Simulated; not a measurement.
# Timings for C8H8: r²SCAN and PBE0

C8H8 (SMILES C#CC1CCC1C#C) has 16 atoms, and is taken here as neutral and with spin multiplicity 3, which need not be its ground state. A run at the PBE0/def2-SVPD level (224 basis functions) took 1.8 min, on 2 threads of an Intel Xeon at 2.5 GHz (Skylake/Cascade Lake). Every run below took under five minutes.

Neighbour distances: C–C 1.21 to 1.56 Å, C–H 1.07 to 1.10 Å. Single point, computed with an electronic-structure code. Settings: def2-SVPD (224 functions); unrestricted. PBE0 took 1.8 min on 2 threads of an Intel Xeon at 2.5 GHz (Skylake/Cascade Lake). Result: energy −308.71354 hartree.

Another geometry was used too. Neighbour distances: C–C 1.20 to 1.56 Å, C–H 1.05 to 1.09 Å. Single point, run with an electronic-structure code. Settings: def2-SVP (152 functions); unrestricted; no search from other starts. r²SCAN-D4 took 23 s on 2 threads of an Intel Xeon at 2.5 GHz (Skylake/Cascade Lake). Result: energy −308.87481 hartree.

The PBE0/def2-SVPD run was launched with `dft run input.yaml --threads 2 --pin off --max-ram 5220MiB --events-out events.jsonl --progress --plain --runs-dir runs`.

Each time is the wall time of a single run on a shared host, where other jobs can slow it. The times of the program are those of a development build of December 2026. Unless noted, its times include a search for a lower state from other starts. The results hold for the settings shown, and need not be converged.
